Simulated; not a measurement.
# What HF and r²SCAN cost for C5H9Cl2F

C5H9Cl2F (SMILES CC(CF)(CCl)CCl) has 17 atoms, and is taken here as neutral and with spin multiplicity 1. A run at the r²SCAN-D4/def2-SVP level (165 basis functions) took 2.8 s, on 4 threads of an Arm Neoverse V1.

Neighbour distances: C–Cl 1.78 Å, C–F 1.37 Å, C–C 1.53 to 1.54 Å, C–H 1.09 Å. Single points, run with an electronic-structure code. Each run used 4 threads of an Arm Neoverse V1.
- r²SCAN-D4 (def2-SVP, 165 functions; no search from other starts): 2.8 s; energy −1215.46903 hartree
- HF (STO-3G, 57 functions): 0.28 s; energy −1199.48533 hartree

No cost ratio is given, since the runs differ in settings.

The r²SCAN-D4/def2-SVP run was launched with `dft run input.yaml --threads 4 --pin off --max-ram 7830MiB --events-out events.jsonl --progress --plain --runs-dir runs`.

Times are wall-clock times, each measured once on a shared host, where other jobs can slow it. The times of the program are those of a development build of December 2026. Unless noted, its times include a search for a lower state from other starts. Results belong to these settings; their convergence is not shown here.
